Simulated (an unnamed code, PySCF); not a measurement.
# What r²SCAN and CCSD(T) cost for C7H7N

C7H7N (SMILES C#CC1(C#N)CCC1) has 15 atoms, and is taken here as neutral and with spin multiplicity 1. A run at the CCSD(T)/def2-SVP level (147 basis functions) needed 97 s in the unnamed code, on 2 threads of an Intel Xeon at 2.5 GHz (Skylake/Cascade Lake).

Neighbour distances: C–N 1.16 Å, C–C 1.21 to 1.58 Å, C–H 1.07 to 1.10 Å. Single points, computed with the unnamed code. Each run used 2 threads of an Intel Xeon at 2.5 GHz (Skylake/Cascade Lake).
- MP2 (def2-TZVPP, 346 functions; 8 frozen orbitals): 50 s; energy −324.91339 hartree, correlation energy −1.30343 hartree
- CCSD(T) (def2-SVP, 147 functions; 8 frozen orbitals): 97 s; energy −324.42549 hartree, correlation energy −1.17551 hartree

No cost ratio is given, since the runs differ in settings.

Another geometry was used too. Neighbour distances: C–N 1.14 Å, C–C 1.20 to 1.55 Å, C–H 1.05 to 1.09 Å. TDDFT calculation with polarisability, run with PySCF 2.14.0 (with in-house routines). Settings: def2-SVPD (216 functions); density fitting; PBE0 (6 singlets and 2 triplets). Result: lowest singlet excitation 6.49 eV, HOMO–LUMO gap 8.33 eV.

Neighbour distances: C–N 1.14 Å, C–C 1.20 to 1.55 Å, C–H 1.05 to 1.09 Å. Single point, run with the unnamed code. Settings: def2-SVP (147 functions); no search from other starts. r²SCAN-D4 took 5.4 s on 2 threads of an Intel Xeon at 2.5 GHz (Skylake/Cascade Lake). Result: energy −325.14431 hartree, HOMO–LUMO gap 6.71 eV.

The CCSD(T)/def2-SVP run was launched with `dft run input.yaml --threads 2 --pin off --max-ram 5220MiB --events-out events.jsonl --progress --plain --runs-dir runs`.

Each time is the wall time of a single run on a shared host, where other jobs can slow it. The times of the unnamed code are those of a development build of December 2026. Unless noted, its times include a search for a lower state from other starts. Results belong to these settings; their convergence is not shown here.
